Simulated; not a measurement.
# The cost of calculations on CH7OSi

CH7OSi has 10 atoms, and is taken here with a charge of +1 and with spin multiplicity 1. A run at the CCSD(T)/def2-TZVPP level (202 basis functions) needed 48 s, on 2 threads of an Arm Neoverse V2. Every run below took under a minute.

Neighbour distances include: Si–O 1.58 Å, Si–C 1.82 Å, Si–H 1.47 Å, O–H 0.96 Å. No bond of normal length joins CH5OSi and H2, which come within 2.07 Å. Single points, run with an electronic-structure code. Settings: def2-TZVPP (202 functions). Each run used 2 threads of an Arm Neoverse V2.

| Method | Energy (hartree) | Correlation energy (hartree) | HOMO–LUMO gap (eV) | Wall time | Notes |
| --- | --- | --- | --- | --- | --- |
| PBE-D4 | −406.53707 | – | – | 1.8 s |  |
| r²SCAN-D4 | −406.73948 | – | – | 3.6 s |  |
| B3LYP-D4 | −406.86699 | – | – | 2.5 s |  |
| PBE0-D4 | −406.57513 | – | 8.83 | 2.5 s |  |
| ωB97M-V | −406.74714 | – | – | 8.5 s |  |
| CCSD(T) | −406.16316 | −0.60581 | – | 48 s | 7 frozen orbitals |

On like hardware and at like settings, r²SCAN-D4 took about 2.0 times as long as PBE-D4, ωB97M-V about 4.7 times and CCSD(T) about 26 times.

The CCSD(T) run was launched with `dft run in.yaml --threads 2 --pin off --events-out ev --progress --plain --max-ram 4352MiB`.

Times are wall-clock times, each measured once on a host shared with other jobs, which makes it rough. The program was a development build of December 2026, and later builds may differ in speed. Unless noted, its times include a search for a lower state from other starts. Results belong to these settings; their convergence is not shown here.
